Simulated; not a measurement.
# GeSiH4Cl at 2 levels of theory: results, times and hardware

GeSiH4Cl has 7 atoms, and is taken here with a charge of +1 and with spin multiplicity 1. A run at the r²SCAN-D4/def2-SVP level (88 basis functions) needed 1.1 s, on 1 thread of an Intel Xeon 6975P-C (Granite Rapids). Every run below took under ten seconds.

Neighbour distances include: Ge–Cl 2.69 Å, Ge–Si 2.45 Å, Si–Cl 2.07 Å, Ge–H 1.63 Å. No bond of normal length joins GeSiH2Cl, H and H, which come within 0.82 Å. Single points, run with an electronic-structure code. Hardware for each run: 1 thread of an Intel Xeon 6975P-C (Granite Rapids).

| Method | Basis | Energy (hartree) | HOMO–LUMO gap (eV) | Wall time | Notes |
| --- | --- | --- | --- | --- | --- |
| r²SCAN-D4 | def2-SVP (88 functions) | −2828.19757 | 2.97 | 1.1 s | no search from other starts |
| HF | STO-3G (40 functions) | −2793.97778 | – | 0.18 s |  |

No cost ratio is given, since the runs differ in settings.

The r²SCAN-D4/def2-SVP run was launched with `dft run input.yaml --threads 1 --pin off --max-ram 2610MiB --events-out events.jsonl --progress --plain --runs-dir runs`.

Each time is the wall time of a single run on a host shared with other jobs, which makes it rough. The program was a development build of December 2026, and later builds may differ in speed. Unless noted, its times include a search for a lower state from other starts. Results belong to these settings; their convergence is not shown here.
